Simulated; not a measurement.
# Hg4Te4 at 4 levels of theory: results, times and hardware

Hg4Te4 has 8 atoms, and is taken here with a charge of +1 and with spin multiplicity 2. A run at the B2PLYP/def2-SVP level (232 basis functions) finished in 73 s, on 4 threads of an Arm Neoverse V2, building on an earlier run. Every run below took under ten minutes.

Neighbour distances: Hg–Te 2.92 Å. Single points, run with an electronic-structure code. Settings: unrestricted; no search from other starts; core potential. Each run used 4 threads of an Arm Neoverse V2.

| Method | Basis | Energy (hartree) | Wall time | Notes |
| --- | --- | --- | --- | --- |
| PBE-D4 | def2-SVP (232 functions) | −1686.08735 | 77 s | started from an earlier run |
| r²SCAN+rVV10 | def2-TZVPD (420 functions) | −1686.46903 | 6.8 min |  |
| PBE0-D4 | def2-SVP (232 functions) | −1685.97849 | 66 s |  |
| B2PLYP | def2-SVP (232 functions) | −1683.92934 | 73 s | 16 frozen orbitals; started from an earlier run |

No ratio to PBE-D4/def2-SVP is drawn for r²SCAN+rVV10/def2-TZVPD, PBE0-D4/def2-SVP or B2PLYP/def2-SVP, because of different settings or a start from an earlier run.

The B2PLYP/def2-SVP run was launched with `dft run in.yaml --threads 4 --pin off --events-out ev --progress --plain --max-ram 6963MiB`.

Times are wall-clock times, each measured once on a host shared with other jobs, which makes it rough. The program was a development build of December 2026, and later builds may differ in speed. Results belong to these settings; their convergence is not shown here.
